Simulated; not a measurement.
# What HF and r²SCAN cost for C6H6ClFO

C6H6ClFO (SMILES O=C1CCC2(F)C(Cl)C12) has 15 atoms, and is taken here as neutral and with spin multiplicity 1. A run at the r²SCAN-D4/def2-SVP level (160 basis functions) finished in 2.8 s, on 4 threads of an Arm Neoverse V1.

Neighbour distances include: C–Cl 1.75 Å, C–F 1.36 Å, C–O 1.20 Å, C–C 1.49 to 1.53 Å. Single points, computed with an electronic-structure code. Each one ran with 4 threads of an Arm Neoverse V1.
- r²SCAN-D4 (def2-SVP, 160 functions; no search from other starts): 2.8 s; energy −866.79354 hartree
- HF (STO-3G, 55 functions): 0.30 s; energy −854.35918 hartree

No cost ratio is given, since the runs differ in settings.

The r²SCAN-D4/def2-SVP run was launched with `dft run input.yaml --threads 4 --pin off --max-ram 7830MiB --events-out events.jsonl --progress --plain --runs-dir runs`.

Each time is the wall time of a single run on a shared host, where other jobs can slow it. The times of the program are those of a development build of December 2026. Unless noted, its times include a search for a lower state from other starts. Results belong to these settings; their convergence is not shown here.
